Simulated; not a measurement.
# NaSi47C48 at 3 levels of theory: results, times and hardware

The system is a supercell of composition NaSi47C48 with a charge of −2 per cell. A run at the HSE06 level (96 atoms, 1×1×1 shifted k mesh) finished in 5.2 min, on 8 threads of an Intel Xeon 6975P-C (Granite Rapids), building on an earlier run. Every run below took under ten minutes.

Cell: 96 atoms, edges of 10.718, 10.718 and 10.129 Å, angles of 90°, 90° and 120°, 10.50 Å³ per atom. Single points with forces, run with an electronic-structure code. Settings: spin-polarised; total moment held. Hardware for each run: 8 threads of an Intel Xeon 6975P-C (Granite Rapids).

| Method | Basis | k mesh | Gap (eV) | Largest force (eV/Å) | Net moment (μB) | Wall time | Notes |
| --- | --- | --- | --- | --- | --- | --- | --- |
| PBE | PAW (an earlier set), 420 eV | 2×2×2 shifted | 0.02 | 0.169 | 1.00 | 63 s | started from an earlier run; also populations, field gradients and analysis of states |
| r²SCAN | PAW (an earlier set), 500 eV | 1×1×1 shifted | 0.17 | 0.259 | 1.00 | 31 s |  |
| HSE06 | PAW (an earlier set), 420 eV | 1×1×1 shifted | – | 0.616 | – | 5.2 min | started from an earlier run; also populations, field gradients and analysis of states |

No ratio to PBE is drawn for r²SCAN or HSE06, since the runs differ in settings. At one k point in this cell, the results of HSE06 may be off.

The HSE06 run was launched with `dft run input.yaml --threads 8 --pin off --max-ram 19783MiB --backend cpu --events-out ev --progress --plain --runs-dir out`.

Each time is the wall time of a single run on a shared host, where other jobs can slow it. The program was a development build of December 2026, and later builds may differ in speed. With spin, its times can include a search for a lower state. Gaps lie between the cell's highest filled and lowest empty level on the k mesh. The results hold for the settings shown, and need not be converged.
